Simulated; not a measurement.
# The cost of calculations on GaH2Br

GaH2Br has 4 atoms, and is taken here as neutral and with spin multiplicity 1. A run at the CCSD(T)/def2-TZVPP level (124 basis functions) needed 5.0 s, on 2 threads of an Arm Neoverse V2. Every run below took under ten seconds.

Neighbour distances: Ga–Br 2.29 Å, Ga–H 1.56 Å. The geometry need not be a minimum. Single points, run with an electronic-structure code. Each one ran with 2 threads of an Arm Neoverse V2.

| Method | Basis | Energy (hartree) | Correlation energy (hartree) | HOMO–LUMO gap (eV) | Wall time | Notes |
| --- | --- | --- | --- | --- | --- | --- |
| LDA | def2-TZVPP (124 functions) | −4493.63974 | – | – | 0.60 s |  |
| PBE-D4 | def2-TZVPP (124 functions) | −4499.56776 | – | – | 0.85 s |  |
| B97M-V | def2-TZVPP (124 functions) | −4499.42245 | – | – | 4.0 s |  |
| r²SCAN-D4 | def2-TZVPP (124 functions) | −4500.22496 | – | – | 2.1 s |  |
| HF | STO-3G (38 functions) | −4446.74749 | – | – | 0.20 s |  |
| B3LYP-D4 | def2-TZVPP (124 functions) | −4500.33775 | – | – | 1.4 s |  |
| PBE0-D4 | def2-TZVPP (124 functions) | −4499.69983 | – | 6.15 | 1.3 s |  |
| ωB97M-V | def2-TZVPP (124 functions) | −4499.99560 | – | – | 4.1 s |  |
| B2PLYP | def2-TZVPP (124 functions) | −4499.50057 | – | – | 2.2 s | 18 frozen orbitals |
| MP2 | def2-QZVPP (238 functions) | −4498.03741 | −1.06910 | – | 6.5 s | 18 frozen orbitals |
| RPA@PBE | def2-TZVPP (124 functions) | −4497.61351 | −0.78143 | – | 1.7 s | 18 frozen orbitals |
| CCSD(T) | def2-TZVPP (124 functions) | −4497.41069 | −0.53241 | – | 5.0 s | 18 frozen orbitals |

On like hardware and at like settings, B2PLYP/def2-TZVPP took about 0.55 times as long as B97M-V/def2-TZVPP, RPA@PBE/def2-TZVPP about 0.42 times and CCSD(T)/def2-TZVPP about 1.2 times. A ratio under one can come from fewer iterations or a quieter host. No ratio to B97M-V/def2-TZVPP is drawn for MP2/def2-QZVPP, since the runs differ in settings.

The CCSD(T)/def2-TZVPP run was launched with `dft run in.yaml --threads 2 --pin off --events-out ev --progress --plain --max-ram 4352MiB`.

Times are wall-clock times, each measured once on a shared host, where other jobs can slow it. The program was a development build of December 2026, and later builds may differ in speed. Unless noted, its times include a search for a lower state from other starts. The results hold for the settings shown, and need not be converged.
